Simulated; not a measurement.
CHSSi: results and run times by method

CHSSi has 4 atoms, and is taken here with a charge of −1 and with spin multiplicity 1. A run at the CCSD(T)/def2-TZVPPD level (153 basis functions) took 16 s, on 2 threads of an Arm Neoverse V1.

Neighbour distances: Si–S 2.00 Å, C–S 1.62 Å, C–H 1.10 Å. Single points, run with an electronic-structure code. Settings: def2-TZVPPD (153 functions). Each one ran with 2 threads of an Arm Neoverse V1.

Method     Energy (hartree)  Correlation energy (hartree)  HOMO–LUMO gap (eV)  Wall time  Notes
PBE-D4     −725.97211        –                             –                   1.7 s
r²SCAN-D4  −726.24859        –                             –                   3.6 s
B3LYP-D4   −726.36214        –                             –                   2.6 s
PBE0-D4    −726.01004        –                             2.60                2.3 s
ωB97M-V    −726.24772        –                             –                   8.5 s
CCSD(T)    −725.31242        −0.53919                      –                   16 s       11 frozen orbitals

With matching settings and hardware, r²SCAN-D4 took about 2.1 times as long as PBE-D4, ωB97M-V about 5.0 times and CCSD(T) about 9.4 times. The highest filled level lies above zero in at least one run, where the extra charge is then held only by the finite basis. The T1 diagnostic reaches 0.059, so coupled cluster is less dependable here than usual.

The CCSD(T) run was launched with:
    dft run in.yaml --threads 2 --pin off --events-out ev --progress --plain --max-ram 4352MiB

Times are wall-clock times, each measured once on a host shared with other jobs, which makes it rough. The times of the program are those of a development build of December 2026. Unless noted, its times include a search for a lower state from other starts. Results belong to these settings; their convergence is not shown here.
